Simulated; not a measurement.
# Timings for C2H4OSTeZn: PBE, CCSD(T) and more

C2H4OSTeZn has 10 atoms, and is taken here with a charge of +1 and with spin multiplicity 2. A run at the CCSD(T)/def2-TZVPP level (305 basis functions) took 1.8 min, on one NVIDIA H100 GPU and 2 threads of an AMD EPYC 7R13 (Zen 3).

Neighbour distances include: C–Te 2.07 Å, Zn–S 2.49 Å, Zn–O 1.86 Å, C–S 1.64 Å. Single points, computed with an electronic-structure code. Settings: unrestricted; core potential. Hardware for each run: one NVIDIA H100 GPU and 2 threads of an AMD EPYC 7R13 (Zen 3).

| Method | Basis | Energy (hartree) | Correlation energy (hartree) | Wall time | Notes |
| --- | --- | --- | --- | --- | --- |
| PBE-D4 | def2-TZVPP (305 functions) | −2598.60638 | – | 9.5 s |  |
| r²SCAN-D4 | def2-TZVPP (305 functions) | −2599.19739 | – | 20 s |  |
| B3LYP-D4 | def2-TZVPP (305 functions) | −2599.37499 | – | 9.0 s |  |
| PBE0-D4 | def2-TZVPP (305 functions) | −2598.65654 | – | 12 s |  |
| ωB97M-V | def2-TZVPP (305 functions) | −2598.98376 | – | 34 s |  |
| B2PLYP | def2-TZVPP (305 functions) | −2598.48992 | – | 26 s | 21 frozen orbitals |
| MP2 | def2-QZVPP (543 functions) | −2596.97449 | −1.89730 | 33 s | 21 frozen orbitals |
| CCSD(T) | def2-TZVPP (305 functions) | −2596.70641 | −1.69152 | 1.8 min | 21 frozen orbitals |

No ratio to PBE-D4/def2-TZVPP is drawn for the higher levels, because of different settings or searches for a lower state.

The CCSD(T)/def2-TZVPP run was launched with `dft run in.yaml --threads 2 --pin off --events-out ev --progress --plain --max-ram 22528MiB --backend cuda --devices 0, --max-vram 18GiB`.

Each time is the wall time of a single run on a shared host, where other jobs can slow it. Other jobs may have used the GPU too. The program was a development build of December 2026, and later builds may differ in speed. Unless noted, its times include a search for a lower state from other starts. The results hold for the settings shown, and need not be converged.
